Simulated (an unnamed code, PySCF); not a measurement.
# TiNH3OCl2: results and run times by method

TiNH3OCl2 (SMILES [NH2][Ti]([OH])([Cl])[Cl]) has 8 atoms, and is taken here as neutral and with spin multiplicity 1. A run at the RPA@M06-HF/def2-TZVP level (199 basis functions) finished in 1.8 min in PySCF, on 1 thread of an Intel Xeon at 2.5 GHz (Skylake/Cascade Lake).

Neighbour distances include: Ti–Cl 2.21 Å, Ti–O 1.76 Å, Ti–N 1.85 Å, O–H 0.96 Å. Single points, run with PySCF 2.14.0. Hardware for each run: 1 thread of an Intel Xeon at 2.5 GHz (Skylake/Cascade Lake).

| Method | Basis | Energy (hartree) | HOMO–LUMO gap (eV) | Dipole (D) | Wall time | Notes |
| --- | --- | --- | --- | --- | --- | --- |
| SVWN5 | def2-SVP (110 functions) | −1895.42106 | 3.18 | 3.01 | 68 s | also forces |
| TPSS | LANL2TZ (141 functions) | −1110.61213 | 3.40 | 3.52 | 71 s | density fitting; core potential |
| HF | def2-SVP (110 functions) | −1898.16375 | 12.85 | 3.03 | 47 s | also forces |
| B3LYP | pcseg-1 (110 functions) | −1901.77181 | 4.89 | 3.20 | 3.4 min | also forces |
| PBE0 | def2-SVP (110 functions) | −1900.73096 | 5.48 | 3.11 | 2.2 min | also forces |
| RPA@M06-HF | def2-TZVP (199 functions) | −1900.17216 | – | – | 1.8 min | 17 frozen orbitals; density fitting with def2-universal-jkfit |

No ratio to SVWN5/def2-SVP is drawn for the higher levels, because of different settings or possibly different loads on the hosts.

Neighbour distances at the start include: Ti–Cl 2.37 Å, Ti–O 1.92 Å, Ti–N 2.06 Å, O–H 1.01 Å. Geometry optimisations, run with the unnamed code. Settings: def2-SVP (110 functions).

| Method | Energy (hartree) | Dipole (D) | Hardware |
| --- | --- | --- | --- |
| PBE | −1900.65423 | 2.94 | 2 threads, Intel Xeon Platinum 8259CL (Cascade Lake) |
| PBE0-D4 | −1900.73872 | 3.19 | 2 threads, Arm Neoverse V2 |

The RPA@M06-HF/def2-TZVP run was launched with `OMP_NUM_THREADS=1 python calc.py`.

Each time is the wall time of a single run on a shared host, where other jobs can slow it. Results belong to these settings; their convergence is not shown here.
